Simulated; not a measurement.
# WHOCl4F at 11 levels of theory: results, times and hardware

WHOCl4F (SMILES [OH][W]([F])([Cl])([Cl])([Cl])[Cl]) has 8 atoms, and is taken here as neutral and with spin multiplicity 1. A run at the CCSD(T)/def2-SVP level (137 basis functions) finished in 20 s, on 4 threads of an Intel Xeon Platinum 8488C (Sapphire Rapids). Every run below took under a minute.

Neighbour distances: W–Cl 2.27 to 2.30 Å, W–F 1.87 Å, W–O 1.86 Å, O–H 0.96 Å. Single points, computed with an electronic-structure code. Settings: core potential. Hardware for each run: 4 threads of an Intel Xeon Platinum 8488C (Sapphire Rapids).

| Method | Basis | Energy (hartree) | Correlation energy (hartree) | HOMO–LUMO gap (eV) | Dipole (D) | Wall time | Notes |
| --- | --- | --- | --- | --- | --- | --- | --- |
| LDA | def2-TZVPP (300 functions) | −2076.78941 | – | 2.32 | – | 2.2 s |  |
| BLYP-D4 | def2-TZVPP (300 functions) | −2083.96402 | – | 2.32 | – | 3.3 s |  |
| B97M-V | def2-TZVPP (300 functions) | −2083.43894 | – | 2.73 | – | 10 s |  |
| r²SCAN-D4 | def2-TZVPP (300 functions) | −2083.82762 | – | 2.64 | 2.11 | 6.5 s | also forces |
| HSE06-D4 | def2-TZVPP (300 functions) | −2083.13931 | – | 3.47 | – | 7.5 s |  |
| LC-ωPBE | def2-TZVPP (300 functions) | −2083.35155 | – | 8.86 | – | 4.6 s |  |
| PBE0-D4 | def2-TZVPP (300 functions) | −2083.17757 | – | 4.23 | – | 6.5 s |  |
| PBE-QIDH | def2-TZVPP (300 functions) | −2082.70938 | – | – | – | 9.5 s | 22 frozen orbitals |
| MP2 | def2-TZVPP (300 functions) | −2081.37371 | −1.78583 | – | – | 7.0 s | 22 frozen orbitals |
| RPA@PBE | def2-TZVPP (300 functions) | −2082.14738 | −2.69437 | – | – | 15 s | 22 frozen orbitals |
| CCSD(T) | def2-SVP (137 functions) | −2080.05147 | −1.36141 | – | – | 20 s | 22 frozen orbitals |

At the same numerical settings on the same kind of machine, PBE-QIDH/def2-TZVPP took about 4.4 times as long as LDA/def2-TZVPP, MP2/def2-TZVPP about 3.2 times and RPA@PBE/def2-TZVPP about 6.7 times. No ratio to LDA/def2-TZVPP is drawn for r²SCAN-D4/def2-TZVPP or CCSD(T)/def2-SVP, since the runs differ in settings.

The CCSD(T)/def2-SVP run was launched with `dft run in.yaml --threads 4 --pin off --events-out ev --progress --plain --max-ram 11315MiB`.

Times are wall-clock times, each measured once on a host shared with other jobs, which makes it rough. The times of the program are those of a development build of December 2026. Unless noted, its times include a search for a lower state from other starts. Results belong to these settings; their convergence is not shown here.
